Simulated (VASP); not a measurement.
The cost of calculations on KI2

The system is a crystal of composition KI2. A run at the r²SCAN+SOC level (3 atoms, 6×6×3 k mesh) needed 12 min in VASP, with 1 MPI rank on an Intel Xeon.

Starting cell: 3 atoms, space group P-3m1, edges of 5.594, 5.594 and 5.239 Å, angles of 90°, 90° and 120°, 47.33 Å³ per atom. Relaxation of cell and atoms, run with VASP 6.6.1. Settings: plane waves to 600 eV with PAW (I, K_sv); a 12×12×10 k mesh; no spin polarisation. PBE took 11 min with 1 MPI rank on an Intel Xeon (Emerald Rapids). Result: relaxed volume 47.58 Å³/atom, no gap.

Another cell: 3 atoms, space group P-3m1, edges of 4.621, 4.621 and 7.179 Å, angles of 90°, 90° and 60°, 44.26 Å³ per atom. Single point with forces, stress and populations, run with VASP 6.6.1. Settings: plane waves to 520 eV with PAW (I, K_sv); a 6×6×3 k mesh; noncollinear spin. r²SCAN+SOC took 12 min with 1 MPI rank on an Intel Xeon. Result: pressure 0.6 GPa.

The time of r²SCAN+SOC includes a first step with PBE, which took 2.0 min.

Each step of the r²SCAN+SOC run was launched with:
    mpirun -np 1 vasp_ncl > vasp.out

Each time is the wall time of a single run on a shared host, where other jobs can slow it. Results belong to these settings; their convergence is not shown here.
